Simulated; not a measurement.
# How long does PBE0 take for Si2NH5O?

Si2NH5O has 9 atoms, and is taken here as neutral and with spin multiplicity 3, which need not be its ground state. A run at the PBE0/def2-TZVPD level (208 basis functions) took 23 s, on 2 threads of an Arm Neoverse N1.

Neighbour distances include: Si–Si 2.49 Å, Si–O 1.70 Å, Si–N 1.75 Å, Si–H 1.49 Å. Single point, computed with an electronic-structure code. Settings: def2-TZVPD (208 functions); unrestricted. PBE0 took 23 s on 2 threads of an Arm Neoverse N1. Result: energy −711.57724 hartree.

Another geometry was used too. Neighbour distances include: Si–Si 2.49 Å, Si–O 1.66 Å, Si–N 1.74 Å, Si–H 1.45 Å. Single point, run with an electronic-structure code. Settings: def2-SVP (89 functions); unrestricted; no search from other starts. r²SCAN-D4 took 5.4 s on 2 threads of an Arm Neoverse N1. Result: energy −711.46505 hartree.

The PBE0/def2-TZVPD run was launched with `dft run input.yaml --threads 2 --pin off --max-ram 4350MiB --events-out events.jsonl --progress --plain --runs-dir runs`.

Times are wall-clock times, each measured once on a host shared with other jobs, which makes it rough. The times of the program are those of a development build of December 2026. Unless noted, its times include a search for a lower state from other starts. Results belong to these settings; their convergence is not shown here.
